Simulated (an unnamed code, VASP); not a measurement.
What PBE and HSE06 cost for Au2S

The system is a crystal of composition Au2S. A run at the HSE06 level (6 atoms, 4×4×4 k mesh) finished in 40 s in the unnamed code, on one NVIDIA H100 GPU and 2 threads of an AMD EPYC 7R13 (Zen 3).

Cell: 6 atoms, space group Pn-3m, edges of 5.280 Å, angles of 90°, 24.53 Å³ per atom. Single points with forces and stress, computed with the unnamed code. Settings: a 4×4×4 k mesh; no spin polarisation.

Method                           Basis        Gap (eV)  Pressure (GPa)  Wall time  Hardware                                            Notes
PBE                              PAW, 420 eV  2.12      2.0             0.95 s     4 threads, Arm Neoverse V2
r²SCAN                           PAW, 500 eV  2.44      0.0             5.0 s      2 threads, Arm Neoverse V2
HSE06                            PAW, 420 eV  2.90      1.2             40 s       1 × NVIDIA H100 + 2 threads, AMD EPYC 7R13 (Zen 3)  also bands on a path and fields on a grid
PBE0                             PAW, 420 eV  3.53      1.2             36 s       1 × NVIDIA H100 + 2 threads, AMD EPYC 7R13 (Zen 3)  also bands on a path
dielectric-dependent PBE hybrid  PAW, 420 eV  2.88      1.5             42 s       1 × NVIDIA H100 + 2 threads, AMD EPYC 7R13 (Zen 3)  also bands on a path

No ratio to PBE is drawn for the higher levels, since the runs differ in hardware and settings. From PBE to HSE06 the gap goes from 2.12 to 2.90 eV.

Starting cell: 6 atoms, space group Pn-3m, edges of 5.021 Å, angles of 90°, 21.09 Å³ per atom. Relaxations of cell and atoms, run with VASP 6.6.1. Settings: no spin polarisation. Each one ran with 1 MPI rank on an Intel Xeon.

Method        Basis                k mesh  Relaxed volume (Å³/atom)  Gap (eV)
PBEsol        PAW (Au, S), 500 eV  5×5×5   23.92                     1.94
r²SCAN+rVV10  PAW (Au, S), 550 eV  4×4×4   24.24                     2.34

r²SCAN+rVV10 includes a first relaxation with PBE.

Each step of the r²SCAN+rVV10 run was launched with:
    mpirun -np 1 vasp_std > vasp.out

Each time is the wall time of a single run on a host shared with other jobs, which makes it rough. Other jobs may have used the GPU too. The unnamed code was a development build of December 2026, and later builds may differ in speed. Gaps are read on the k mesh, which can miss the band edges. Results belong to these settings; their convergence is not shown here.
